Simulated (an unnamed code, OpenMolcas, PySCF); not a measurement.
Timings for CHS: PBE, CCSD(T) and more

CHS has 3 atoms, and is taken here with a charge of +1 and with spin multiplicity 1.

Neighbour distances: C–S 1.56 Å, C–H 1.08 Å. Single points, computed with OpenMolcas 26.06. Settings: STO-3G (15 functions). Each run used 1 thread of an Arm Neoverse V2.

Method   Energy (hartree)  Correlation energy (hartree)  HOMO–LUMO gap (eV)  Wall time  Notes
PBE      −431.44302        –                             4.32                3.0 s
SVWN5    −429.90837        –                             4.34                3.0 s
r²SCAN   −431.63436        –                             4.63                3.6 s
HF       −430.80927        –                             13.13               1.4 s
B3LYP    −431.66414        –                             6.05                3.3 s
M06-2X   −431.66906        –                             8.80                3.3 s
PBE0     −431.48827        –                             6.53                2.8 s
B2PLYP   −431.47807        –                             –                   3.0 s      6 frozen orbitals
MP2      −430.98508        −0.17581                      –                   1.4 s      6 frozen orbitals
CISD     −430.97203        −0.16277                      –                   1.6 s      6 frozen orbitals
CCSD(T)  −430.99326        −0.18399                      –                   1.9 s      6 frozen orbitals

At the same numerical settings on the same kind of machine, B3LYP took about as long as r²SCAN. No ratio to r²SCAN is drawn for some of the others, because of a very short run. MP2 gives 96 % of the correlation energy of CCSD(T).

Another geometry was used too. Neighbour distances: C–S 1.47 Å, C–H 1.08 Å. Single points, run with the unnamed code. Settings: def2-TZVPP. Hardware for each run: 2 threads of an Intel Xeon Platinum 8259CL (Cascade Lake).

Method     Energy (hartree)  Correlation energy (hartree)  Notes
PBE-D4     −436.33335        –
r²SCAN-D4  −436.49866        –
B3LYP-D4   −436.57149        –
B2PLYP     −436.39942        –                             6 frozen orbitals
CCSD(T)    −436.00304        −0.34326                      6 frozen orbitals

Another geometry was used too. Neighbour distances: C–S 1.48 Å, C–H 1.10 Å. Single points, computed with PySCF 2.14.0 (with in-house routines).

Method   Basis                            Energy (hartree)  Correlation energy (hartree)  HOMO–LUMO gap (eV)  Hardware                                              Notes
HF       jun-cc-pV(T+d)Z (101 functions)  −435.66489        –                             14.56               1 thread, Intel Xeon Platinum 8581C (Emerald Rapids)  density fitting
B97-2    def2-TZVP (74 functions)         −436.56622        –                             7.61                1 thread, Arm Neoverse V1                             density fitting
MP2      jun-cc-pV(T+d)Z (101 functions)  −435.97611        −0.31116                      –                   1 thread, Intel Xeon Platinum 8581C (Emerald Rapids)  6 frozen orbitals
CCSD(T)  jun-cc-pV(T+d)Z (101 functions)  −436.01041        −0.34546                      –                   1 thread, Intel Xeon Platinum 8581C (Emerald Rapids)  6 frozen orbitals

No ratio to HF/jun-cc-pV(T+d)Z is drawn for B97-2/def2-TZVP, MP2/jun-cc-pV(T+d)Z or CCSD(T)/jun-cc-pV(T+d)Z, since the runs differ in hardware or settings. MP2/jun-cc-pV(T+d)Z gives 90 % of the correlation energy of CCSD(T)/jun-cc-pV(T+d)Z.

The CCSD(T)/def2-TZVPP run was launched with:
    dft run input.yaml --threads 2 --pin off --max-ram 5120MiB --backend cpu --events-out ev --progress --plain --runs-dir out

Each time is the wall time of a single run on a host shared with other jobs, which makes it rough. The unnamed code was a development build of December 2026. The results hold for the settings shown, and need not be converged.
